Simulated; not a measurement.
# CH3BrOSi at 11 levels of theory: results, times and hardware

CH3BrOSi (SMILES O=C[SiH2]Br) has 7 atoms, and is taken here as neutral and with spin multiplicity 1. A run at the CCSD(T)/def2-TZVPP level (194 basis functions) finished in 87 s, on 2 threads of an Arm Neoverse V2. Every run below took under five minutes.

Neighbour distances include: Si–Br 2.22 Å, Si–C 1.93 Å, C–O 1.20 Å, Si–H 1.48 Å. Single points, run with an electronic-structure code. Each run used 2 threads of an Arm Neoverse V2.

| Method | Basis | Energy (hartree) | Correlation energy (hartree) | HOMO–LUMO gap (eV) | Dipole (D) | Wall time | Notes |
| --- | --- | --- | --- | --- | --- | --- | --- |
| LDA | def2-TZVPP (194 functions) | −2973.22860 | – | 2.67 | – | 1.2 s |  |
| revPBE-D4 | def2-TZVPP (194 functions) | −2978.55815 | – | 2.84 | – | 1.9 s |  |
| B97M-V | def2-TZVPP (194 functions) | −2978.29569 | – | 3.46 | – | 9.0 s |  |
| r²SCAN-D4 | def2-TZVPP (194 functions) | −2978.75563 | – | 3.25 | 0.83 | 4.8 s | also forces |
| CAM-B3LYP-D4 | def2-TZVPP (194 functions) | −2978.94688 | – | 8.01 | – | 3.4 s |  |
| HSE06-D4 | def2-TZVPP (194 functions) | −2978.30456 | – | 4.58 | – | 3.3 s |  |
| PBE0-D4 | def2-TZVPP (194 functions) | −2978.31242 | – | 5.38 | – | 3.4 s |  |
| PBE-QIDH | def2-TZVPP (194 functions) | −2977.89513 | – | – | – | 6.0 s | 16 frozen orbitals |
| MP2 | def2-QZVPP (363 functions) | −2977.10715 | −1.13426 | – | – | 18 s | 16 frozen orbitals |
| RPA@PBE | def2-TZVPP (194 functions) | −2977.08897 | −1.23703 | – | – | 4.3 s | 16 frozen orbitals |
| CCSD(T) | def2-TZVPP (194 functions) | −2976.74572 | −0.83648 | – | – | 87 s | 16 frozen orbitals |

At the same numerical settings on the same kind of machine, PBE-QIDH/def2-TZVPP took about 5.0 times as long as LDA/def2-TZVPP, RPA@PBE/def2-TZVPP about 3.6 times and CCSD(T)/def2-TZVPP about 72 times. No ratio to LDA/def2-TZVPP is drawn for r²SCAN-D4/def2-TZVPP or MP2/def2-QZVPP, since the runs differ in settings.

The CCSD(T)/def2-TZVPP run was launched with `dft run in.yaml --threads 2 --pin off --events-out ev --progress --plain --max-ram 4352MiB`.

Each time is the wall time of a single run on a host shared with other jobs, which makes it rough. The times of the program are those of a development build of December 2026. Unless noted, its times include a search for a lower state from other starts. The results hold for the settings shown, and need not be converged.
